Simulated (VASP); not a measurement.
# LiTi at 2 levels of theory: results, times and hardware

The system is a crystal of composition LiTi. A run at the PBE0 level (2 atoms, 5×5×4 k mesh) finished in 11 min in VASP, with 1 MPI rank on an AMD EPYC (Zen 5).

Cell: 2 atoms, space group P4/mmm, edges of 2.775, 2.775 and 3.574 Å, angles of 90°, 13.76 Å³ per atom. Single points with forces and stress, run with VASP 6.6.1. Settings: no spin polarisation. Each run used 1 MPI rank on an AMD EPYC (Zen 5).
- PBE (plane waves to 750 eV with PAW (Li_sv, Ti_sv); 6×6×6 mesh): 16 s; no gap, pressure 21.9 GPa
- PBE0 (plane waves to 650 eV with PAW (Li_sv, Ti_sv); 5×5×4 mesh): 11 min; no gap, pressure 19.3 GPa

No ratio is drawn from the two times, since the runs differ in settings. The time of PBE0 includes a first step with PBE, which took 7.1 s.

Each step of the PBE0 run was launched with `mpirun -np 1 vasp_std > vasp.out`.

Times are wall-clock times, each measured once on a host shared with other jobs, which makes it rough. The 5×5×4 mesh is coarse, and a denser one would cost more. The results hold for the settings shown, and need not be converged.
